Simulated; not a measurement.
# What r²SCAN and CCSD(T) cost for AlSiH5O2

AlSiH5O2 has 9 atoms, and is taken here as neutral and with spin multiplicity 1. A run at the CCSD(T)/def2-SVP level (89 basis functions) finished in 11 s, on 1 thread of an Arm Neoverse N1. Every run below took under a minute.

Neighbour distances include: Al–Si 2.67 Å, Si–O 1.62 to 1.76 Å, Al–O 1.81 to 2.04 Å, Si–H 1.48 to 1.49 Å. Single points, computed with an electronic-structure code. Each run used 1 thread of an Arm Neoverse N1.

| Method | Basis | Energy (hartree) | Correlation energy (hartree) | Wall time | Notes |
| --- | --- | --- | --- | --- | --- |
| MP2 | def2-TZVPP (216 functions) | −684.41548 | −0.68623 | 11 s | 12 frozen orbitals |
| CCSD(T) | def2-SVP (89 functions) | −683.92828 | −0.58695 | 11 s | 12 frozen orbitals |

No cost ratio is given, since the runs differ in settings.

Another geometry was used too. Neighbour distances include: Al–Si 2.60 Å, Si–O 1.59 to 1.74 Å, Al–O 1.79 to 1.98 Å, Si–H 1.45 Å. Single point, run with an electronic-structure code. Settings: def2-SVP (89 functions); no search from other starts. r²SCAN-D4 took 4.8 s on 1 thread of an Arm Neoverse N1. Result: energy −685.08683 hartree.

The CCSD(T)/def2-SVP run was launched with `dft run input.yaml --threads 1 --pin off --max-ram 2610MiB --events-out events.jsonl --progress --plain --runs-dir runs`.

Each time is the wall time of a single run on a shared host, where other jobs can slow it. The times of the program are those of a development build of December 2026. Unless noted, its times include a search for a lower state from other starts. Results belong to these settings; their convergence is not shown here.
